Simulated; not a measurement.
# How long does RPA@PBE take for C10H10Br2P2Pd?

C10H10Br2P2Pd has 25 atoms, and is taken here as neutral and with spin multiplicity 1. A run at the RPA@PBE/def2-TZVP level (580 basis functions) needed 7.5 s, on one NVIDIA H100 GPU and 2 threads of an AMD EPYC 7R13 (Zen 3), building on an earlier run.

Neighbour distances include: Pd–Br 2.47 Å, Pd–P 2.29 Å, C–P 1.73 Å, C–C 1.40 to 1.41 Å. Single points, run with an electronic-structure code. Settings: no search from other starts. Hardware for each run: one NVIDIA H100 GPU and 2 threads of an AMD EPYC 7R13 (Zen 3).

| Method | Basis | Energy (hartree) | Correlation energy (hartree) | HOMO–LUMO gap (eV) | Wall time | Notes |
| --- | --- | --- | --- | --- | --- | --- |
| PBE-D4 | def2-TZVP (580 functions) | −6344.78537 | – | 1.95 | 6.0 s | density fitting; core potential; started from an earlier run; also forces |
| r²SCAN-D4 | def2-TZVP (580 functions) | −6346.06870 | – | 2.22 | 5.5 s | density fitting; core potential; started from an earlier run |
| HF | STO-3G (141 functions) | −11032.46537 | – | 9.39 | 1.6 s |  |
| PBE0-D4 | def2-TZVP (580 functions) | −6345.00339 | – | 4.04 | 4.9 s | density fitting; core potential; started from an earlier run |
| MP2 | def2-TZVP (580 functions) | −6341.04491 | −2.96670 | – | 9.0 s | 38 frozen orbitals; core potential; started from an earlier run |
| RPA@PBE | def2-TZVP (580 functions) | −6342.36573 | −4.47721 | – | 7.5 s | 38 frozen orbitals; core potential; started from an earlier run |

No ratio to PBE-D4/def2-TZVP is drawn for the higher levels, since the runs differ in settings.

The RPA@PBE/def2-TZVP run was launched with `dft run in.yaml --threads 2 --pin off --events-out ev --progress --plain --max-ram 22528MiB --backend cuda --devices 0, --max-vram 18GiB`.

Times are wall-clock times, each measured once on a shared host, where other jobs can slow it. Other jobs may have used the GPU too. The times of the program are those of a development build of December 2026. Results belong to these settings; their convergence is not shown here.
